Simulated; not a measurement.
# Timings for C2H5F3GeSi: HF and r²SCAN

C2H5F3GeSi (SMILES FC(F)=C(F)[SiH2][GeH3]) has 12 atoms, and is taken here as neutral and with spin multiplicity 1. A run at the r²SCAN-D4/def2-SVP level (145 basis functions) needed 1.6 s, on 4 threads of an Arm Neoverse V2. Every run below took under ten seconds.

Neighbour distances include: Ge–Si 2.33 Å, Si–C 1.90 Å, C–F 1.32 to 1.35 Å, C–C 1.32 Å. Single points, run with an electronic-structure code. Each run used 4 threads of an Arm Neoverse V2.
- r²SCAN-D4 (def2-SVP, 145 functions; no search from other starts): 1.6 s; energy −2744.34514 hartree
- HF (STO-3G, 57 functions): 0.22 s; energy −2709.19508 hartree

No ratio is drawn from the two times, since the runs differ in settings.

The r²SCAN-D4/def2-SVP run was launched with `dft run input.yaml --threads 4 --pin off --max-ram 7830MiB --events-out events.jsonl --progress --plain --runs-dir runs`.

Times are wall-clock times, each measured once on a host shared with other jobs, which makes it rough. The times of the program are those of a development build of December 2026. Unless noted, its times include a search for a lower state from other starts. The results hold for the settings shown, and need not be converged.
